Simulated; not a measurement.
# The cost of calculations on CH7NSSi

CH7NSSi (SMILES CN[SiH2]S) has 11 atoms, and is taken here as neutral and with spin multiplicity 3, which need not be its ground state. A run at the LC-ωPBE/cc-pVDZ level (99 basis functions) finished in 19 s, on 4 threads of an Intel Xeon Platinum 8488C (Sapphire Rapids).

Neighbour distances include: Si–S 2.25 Å, Si–N 1.72 Å, C–N 1.56 Å, S–H 1.48 Å. The geometry need not be a minimum. Single point with forces, run with an electronic-structure code. Settings: cc-pVDZ (99 functions); unrestricted. LC-ωPBE took 19 s on 4 threads of an Intel Xeon Platinum 8488C (Sapphire Rapids). Result: energy −784.24295 hartree, dipole 3.93 D.

Another geometry was used too. Neighbour distances include: Si–S 2.24 Å, Si–N 1.61 Å, C–N 1.34 Å, S–H 1.18 Å. The geometry need not be a minimum. Single point with forces, computed with an electronic-structure code. Settings: x2c-TZVPPall (244 functions); unrestricted. LDA took 6.5 s on 4 threads of an Intel Xeon Platinum 8488C (Sapphire Rapids). Result: energy −782.93969 hartree, dipole 1.08 D.

The LC-ωPBE/cc-pVDZ run was launched with `dft run in.yaml --threads 4 --pin off --events-out ev --progress --plain --max-ram 10444MiB`.

Times are wall-clock times, each measured once on a shared host, where other jobs can slow it. The program was a development build of December 2026, and later builds may differ in speed. Unless noted, its times include a search for a lower state from other starts. The results hold for the settings shown, and need not be converged.
